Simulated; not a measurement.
How long does CCSD(T) take for Na3?

Na3 has 3 atoms, and is taken here with a charge of −1 and with spin multiplicity 1. A run at the CCSD(T)/def2-TZVPPD level (105 basis functions) finished in 3.4 s, on 4 threads of an Arm Neoverse V1, building on an earlier run. Every run below took under ten seconds.

Neighbour distances: Na–Na 3.43 Å. Single points, computed with an electronic-structure code. Settings: no search from other starts. Hardware for each run: 4 threads of an Arm Neoverse V1.

Method     Basis                        Energy (hartree)  Correlation energy (hartree)  HOMO–LUMO gap (eV)  Wall time  Notes
PBE        def2-TZVPD (105 functions)   −486.56165        –                             0.82                0.80 s     started from an earlier run
r²SCAN     def2-TZVPD (105 functions)   −486.80290        –                             0.92                1.9 s      started from an earlier run
HF         6-31G (39 functions)         −485.53702        –                             3.85                0.15 s
CAM-B3LYP  def2-TZVPD (105 functions)   −486.87236        –                             2.62                1.2 s      started from an earlier run
r²SCAN0    def2-TZVPD (105 functions)   −486.78263        –                             1.58                1.9 s      started from an earlier run
ωB97X-V    def2-TZVPD (105 functions)   −486.78424        –                             3.60                2.6 s      started from an earlier run
B2PLYP     def2-TZVPD (105 functions)   −486.69277        –                             –                   1.4 s      3 frozen orbitals; started from an earlier run
MP2        def2-TZVPD (105 functions)   −486.10681        −0.53441                      –                   0.55 s     3 frozen orbitals; started from an earlier run
RPA@PBE    def2-TZVPD (105 functions)   −486.39551        −0.83887                      –                   1.4 s      3 frozen orbitals; started from an earlier run
CCSD(T)    def2-TZVPPD (105 functions)  −486.14630        −0.57390                      –                   3.4 s      3 frozen orbitals; started from an earlier run

No ratio to PBE/def2-TZVPD is drawn for the higher levels, because of different settings or a start from an earlier run. The highest filled level lies above zero in at least one run, where the extra charge is then held only by the finite basis.

The CCSD(T)/def2-TZVPPD run was launched with:
    dft run in.yaml --threads 4 --pin off --events-out ev --progress --plain --max-ram 3916MiB

Each time is the wall time of a single run on a shared host, where other jobs can slow it. The program was a development build of December 2026, and later builds may differ in speed. The results hold for the settings shown, and need not be converged.
